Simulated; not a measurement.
# PtTe2: results and run times by method

The system is a crystal of composition PtTe2. A run at the HSE06 level (3 atoms, 4×4×4 k mesh) took 18 s, on 2 threads of an Arm Neoverse V2.

Cell: 3 atoms, space group Fm-3m, edges of 4.779 Å, angles of 60°, 25.72 Å³ per atom. Single points with forces and stress, run with an electronic-structure code. Settings: a 4×4×4 k mesh; no spin polarisation.
- PBE (plane waves to 420 eV with PAW): 1.0 s on 4 threads of an Arm Neoverse N1; no gap, pressure 1.4 GPa
- r²SCAN (plane waves to 500 eV with PAW; also fields on a grid): 2.6 s on 4 threads of an Arm Neoverse N1; no gap, pressure 0.4 GPa
- HSE06 (plane waves to 420 eV with PAW): 18 s on 2 threads of an Arm Neoverse V2; no gap, pressure −1.4 GPa

No ratio to PBE is drawn for r²SCAN or HSE06, since the runs differ in hardware or settings.

Starting cell: 3 atoms, space group Fm-3m, edges of 4.797 Å, angles of 60°, 26.02 Å³ per atom. Relaxation of cell and atoms, computed with an electronic-structure code. Settings: plane waves to 500 eV with PAW; a 6×6×6 k mesh; no spin polarisation. r²SCAN took 11 s on 2 threads of an Arm Neoverse V2. Result: relaxed volume 25.72 Å³/atom, no gap.

The HSE06 run was launched with `dft run input.yaml --threads 2 --pin off --max-ram 2211MiB --backend cpu --events-out ev --progress --plain --runs-dir out`.

Each time is the wall time of a single run on a shared host, where other jobs can slow it. The program was a development build of December 2026, and later builds may differ in speed. The results hold for the settings shown, and need not be converged.
